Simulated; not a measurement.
# How long does CCSD(T) take for C5H11FS?

C5H11FS (SMILES CCSC(C)(C)F) has 18 atoms, and is taken here as neutral and with spin multiplicity 1. A run at the CCSD(T)/def2-SVP level (157 basis functions) needed 58 s, on 4 threads of an Arm Neoverse V1. Every run below took under a minute.

Neighbour distances: C–S 1.83 to 1.84 Å, C–F 1.40 Å, C–C 1.52 Å, C–H 1.10 Å. Single points, computed with an electronic-structure code. Each run used 4 threads of an Arm Neoverse V1.

| Method | Basis | Energy (hartree) | Correlation energy (hartree) | Wall time | Notes |
| --- | --- | --- | --- | --- | --- |
| MP2 | def2-TZVPP (382 functions) | −694.14811 | −1.30582 | 14 s | 11 frozen orbitals |
| CCSD(T) | def2-SVP (157 functions) | −693.51623 | −1.15187 | 58 s | 11 frozen orbitals |

No ratio is drawn from the two times, since the runs differ in settings.

Another geometry was used too. Neighbour distances: C–S 1.83 to 1.85 Å, C–F 1.38 Å, C–C 1.52 Å, C–H 1.09 Å. Single point, run with an electronic-structure code. Settings: def2-SVP (157 functions); no search from other starts. r²SCAN-D4 took 2.6 s on 4 threads of an Arm Neoverse V1. Result: energy −694.65626 hartree.

The CCSD(T)/def2-SVP run was launched with `dft run input.yaml --threads 4 --pin off --max-ram 7830MiB --events-out events.jsonl --progress --plain --runs-dir runs`.

Each time is the wall time of a single run on a host shared with other jobs, which makes it rough. The times of the program are those of a development build of December 2026. Unless noted, its times include a search for a lower state from other starts. Results belong to these settings; their convergence is not shown here.
